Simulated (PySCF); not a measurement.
# C8H11NO: results and run times by method

C8H11NO (SMILES CC(=O)c1cn(C)cc1C) has 21 atoms, and is taken here as neutral and with spin multiplicity 1. An NMR calculation at the PBE0/6-31G* level (162 basis functions) finished in 26 s in PySCF, on 1 thread of an Arm Neoverse V1.

Neighbour distances: C–O 1.21 Å, C–N 1.35 to 1.44 Å, C–C 1.37 to 1.52 Å, C–H 1.07 to 1.09 Å. NMR calculations, computed with PySCF 2.14.0 (with in-house routines). Settings: 6-31G* (162 functions); density fitting. Each run used 1 thread of an Arm Neoverse V1.

| Method | Mean C shielding (ppm) | Mean H shielding (ppm) | HOMO–LUMO gap (eV) | Wall time |
| --- | --- | --- | --- | --- |
| BP86 | 103.0 | 29.04 | 3.59 | 48 s |
| PBE0 | 104.8 | 29.04 | 5.84 | 26 s |

With matching settings and hardware, PBE0 took about 0.55 times as long as BP86. A ratio under one can come from fewer iterations or a quieter host.

Times are wall-clock times, each measured once on a shared host, where other jobs can slow it. Results belong to these settings; their convergence is not shown here.
